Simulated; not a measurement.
# BSi2HS: results and run times by method

BSi2HS (SMILES B1=[Si]=S=[SiH]1) has 5 atoms, and is taken here as neutral and with spin multiplicity 1. A run at the r²SCAN-D4/def2-SVP level (73 basis functions) finished in 0.98 s, on 1 thread of an Intel Xeon 6975P-C (Granite Rapids). Every run below took under ten seconds.

Neighbour distances: Si–S 2.18 to 2.38 Å, B–Si 1.83 to 1.90 Å, Si–H 1.46 Å. Single points, computed with an electronic-structure code. Each one ran with 1 thread of an Intel Xeon 6975P-C (Granite Rapids).

| Method | Basis | Energy (hartree) | Wall time | Notes |
| --- | --- | --- | --- | --- |
| r²SCAN-D4 | def2-SVP (73 functions) | −1002.09182 | 0.98 s | no search from other starts |
| HF | STO-3G (33 functions) | −989.12607 | 0.16 s |  |

No ratio is drawn from the two times, since the runs differ in settings.

The r²SCAN-D4/def2-SVP run was launched with `dft run input.yaml --threads 1 --pin off --max-ram 2610MiB --events-out events.jsonl --progress --plain --runs-dir runs`.

Times are wall-clock times, each measured once on a host shared with other jobs, which makes it rough. The program was a development build of December 2026, and later builds may differ in speed. Unless noted, its times include a search for a lower state from other starts. Results belong to these settings; their convergence is not shown here.
